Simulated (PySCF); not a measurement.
# How long does PBE0 take for C7H10O2?

C7H10O2 (SMILES CC1CC(=O)CC(=O)C1) has 19 atoms, and is taken here as neutral and with spin multiplicity 1. An NMR calculation at the PBE0/pcSseg-1 level (203 basis functions) needed 91 s in PySCF, on 1 thread of an Intel Xeon at 2.5 GHz.

Neighbour distances: C–O 1.20 Å, C–C 1.51 to 1.53 Å, C–H 1.10 to 1.11 Å. NMR calculations, run with PySCF 2.14.0 (with in-house routines). Settings: pcSseg-1 (203 functions); density fitting. Each one ran with 1 thread of an Intel Xeon at 2.5 GHz.
- PBE0 (continuum solvent, cyclohexane): 91 s; mean C shielding 94.3 ppm, mean H shielding 29.21 ppm, HOMO–LUMO gap 6.29 eV
- WP04 (continuum solvent, chloroform): 84 s; mean C shielding 80.6 ppm, mean H shielding 29.46 ppm, HOMO–LUMO gap 5.26 eV

No ratio is drawn from the two times, since the runs differ in settings.

Times are wall-clock times, each measured once on a host shared with other jobs, which makes it rough. The results hold for the settings shown, and need not be converged.
